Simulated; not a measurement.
# The cost of calculations on GaAl3

GaAl3 has 4 atoms, and is taken here with a charge of −1 and with spin multiplicity 2. A run at the CCSD(T)/def2-TZVPD level (183 basis functions) took 2.6 min, on 2 threads of an Arm Neoverse V2, building on an earlier run. Every run below took under five minutes.

Neighbour distances: Ga–Al 2.52 Å, Al–Al 2.55 Å. Single points, run with an electronic-structure code. Settings: unrestricted; no search from other starts. Hardware for each run: 2 threads of an Arm Neoverse V2.

| Method | Basis | Energy (hartree) | Correlation energy (hartree) | Wall time | Notes |
| --- | --- | --- | --- | --- | --- |
| BLYP-D4 | def2-TZVPD (183 functions) | −2652.28560 | – | 17 s | started from an earlier run |
| PBE-D4 | def2-TZVPD (183 functions) | −2651.51437 | – | 8.0 s | started from an earlier run |
| r²SCAN-D4 | def2-TZVPD (183 functions) | −2652.09684 | – | 45 s | started from an earlier run; also forces |
| HF | 6-31G (66 functions) | −2648.57853 | – | 1.2 s |  |
| B3LYP-D4 | def2-TZVPD (183 functions) | −2652.29681 | – | 26 s | started from an earlier run |
| PBE0-D4 | def2-TZVPD (183 functions) | −2651.59883 | – | 18 s | started from an earlier run |
| ωB97X-V | def2-TZVPD (183 functions) | −2651.83283 | – | 89 s | started from an earlier run |
| B2PLYP | def2-TZVPD (183 functions) | −2651.46397 | – | 65 s | 24 frozen orbitals; started from an earlier run |
| RPA@PBE | def2-TZVPD (183 functions) | −2649.66347 | −0.74961 | 10 s | 24 frozen orbitals; started from an earlier run |
| CCSD(T) | def2-TZVPD (183 functions) | −2649.47358 | −0.48772 | 2.6 min | 24 frozen orbitals; started from an earlier run |

No ratio to PBE-D4/def2-TZVPD is drawn for the higher levels, because of different settings or a start from an earlier run. The highest filled level lies above zero in at least one run, where the extra charge is then held only by the finite basis. ⟨S²⟩ of the unrestricted determinant reaches 2.10, against 0.75 for a pure spin state. The T1 diagnostic reaches 0.084, so coupled cluster is less dependable here than usual.

The CCSD(T)/def2-TZVPD run was launched with `dft run in.yaml --threads 2 --pin off --events-out ev --progress --plain --max-ram 4352MiB`.

Times are wall-clock times, each measured once on a shared host, where other jobs can slow it. The times of the program are those of a development build of December 2026. Results belong to these settings; their convergence is not shown here.
